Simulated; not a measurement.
# Hf7GeO16 at 3 levels of theory: results, times and hardware

The system is a periodic cell of composition Hf7GeO16. A relaxation of cell and atoms at the r²SCAN level (24 atoms, 4×8×8 k mesh) needed 4.9 min, on 8 threads of an Intel Xeon Platinum 8259CL (Cascade Lake).

Starting cell: 24 atoms, space group P4/mmm, edges of 10.064, 5.032 and 5.032 Å, angles of 90°, 10.62 Å³ per atom. Relaxations of cell and atoms, computed with an electronic-structure code. Settings: a 4×8×8 k mesh; no spin polarisation.

| Method | Basis | Relaxed volume (Å³/atom) | Gap (eV) | Wall time | Hardware |
| --- | --- | --- | --- | --- | --- |
| PBE | PAW (an earlier set), 420 eV | 10.88 | none | 3.0 min | 8 threads, Intel Xeon Platinum 8488C (Sapphire Rapids) |
| PBEsol | PAW (an earlier set), 420 eV | 10.54 | none | 2.5 min | 8 threads, Intel Xeon Platinum 8488C (Sapphire Rapids) |
| r²SCAN | PAW (an earlier set), 500 eV | 10.60 | 0.57 | 4.9 min | 8 threads, Intel Xeon Platinum 8259CL (Cascade Lake) |

No ratio to PBE is drawn for r²SCAN, since the runs differ in hardware and settings.

The r²SCAN run was launched with `dft run input.yaml --threads 8 --pin off --max-ram 24576MiB --backend cpu --events-out ev --progress --plain --runs-dir out`.

Times are wall-clock times, each measured once on a shared host, where other jobs can slow it. The times of the program are those of a development build of December 2026. Gaps are read on the k mesh, which can miss the band edges. The results hold for the settings shown, and need not be converged.
